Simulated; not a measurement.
# What PBE and PBE0 cost for Mg5H4O7

Mg5H4O7 has 16 atoms, and is taken here with a charge of +1 and with spin multiplicity 2. A run at the PBE0-D4/def2-TZVP level (401 basis functions) needed 18 s, on one NVIDIA H100 GPU and 2 threads of an AMD EPYC 7R13 (Zen 3). Every run below took under a minute.

Neighbour distances: Mg–Mg 2.63 to 2.87 Å, Mg–O 1.90 to 2.18 Å, Mg–H 2.15 Å, O–H 0.97 to 1.03 Å. Single points, computed with an electronic-structure code. Settings: def2-TZVP (401 functions); unrestricted; no search from other starts; density fitting. Each one ran with one NVIDIA H100 GPU and 2 threads of an AMD EPYC 7R13 (Zen 3).

| Method | Energy (hartree) | Wall time | Notes |
| --- | --- | --- | --- |
| PBE-D4 | −1528.79091 | 8.0 s | started from an earlier run |
| CAM-B3LYP-D4 | −1529.79452 | 13 s | started from an earlier run |
| PBE0-D4 | −1528.85042 | 18 s |  |

No ratio to PBE-D4 is drawn for CAM-B3LYP-D4 or PBE0-D4, because of different settings or a start from an earlier run.

The PBE0-D4 run was launched with `dft run in.yaml --threads 2 --pin off --events-out ev --progress --plain --max-ram 32768MiB --backend cuda --devices 0, --max-vram 18GiB`.

Each time is the wall time of a single run on a host shared with other jobs, which makes it rough. Other jobs may have used the GPU too. The times of the program are those of a development build of December 2026. The results hold for the settings shown, and need not be converged.
